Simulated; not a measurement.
# Li2NbF6: results and run times by method

The system is a periodic cell of composition Li2NbF6. A run at the r²SCAN level (9 atoms, 6×6×6 k mesh) finished in 9.8 min, on 2 threads of an Intel Xeon at 2.5 GHz (Skylake/Cascade Lake).

Cell: 9 atoms, edges of 4.709, 4.973 and 5.064 Å, angles of 60.7°, 89.5° and 89°, 11.49 Å³ per atom. Single points with forces, stress and populations, computed with an electronic-structure code. Settings: spin-polarised.

| Method | Basis | k mesh | Gap (eV) | Pressure (GPa) | Largest force (eV/Å) | Net moment (μB) | Wall time | Hardware | Notes |
| --- | --- | --- | --- | --- | --- | --- | --- | --- | --- |
| PBE | PAW, 420 eV | 4×4×4 | 0.12 | −2.2 | 0.407 | 1.00 | 31 s | 1 thread, Arm Neoverse V2 |  |
| r²SCAN | PAW, 500 eV | 6×6×6 | 0.63 | −5.9 | 0.564 | 1.00 | 9.8 min | 2 threads, Intel Xeon at 2.5 GHz (Skylake/Cascade Lake) | also Bader charges and fields on a grid |

No ratio is drawn from the two times, since the runs differ in hardware and settings.

The r²SCAN run was launched with `dft run input.yaml --threads 2 --pin off --max-ram 4096MiB --backend cpu --events-out ev --progress --plain --runs-dir out`.

Times are wall-clock times, each measured once on a host shared with other jobs, which makes it rough. The times of the program are those of a development build of December 2026. With spin, its times can include a search for a lower state. Gaps are read on the k mesh, which can miss the band edges. The results hold for the settings shown, and need not be converged.
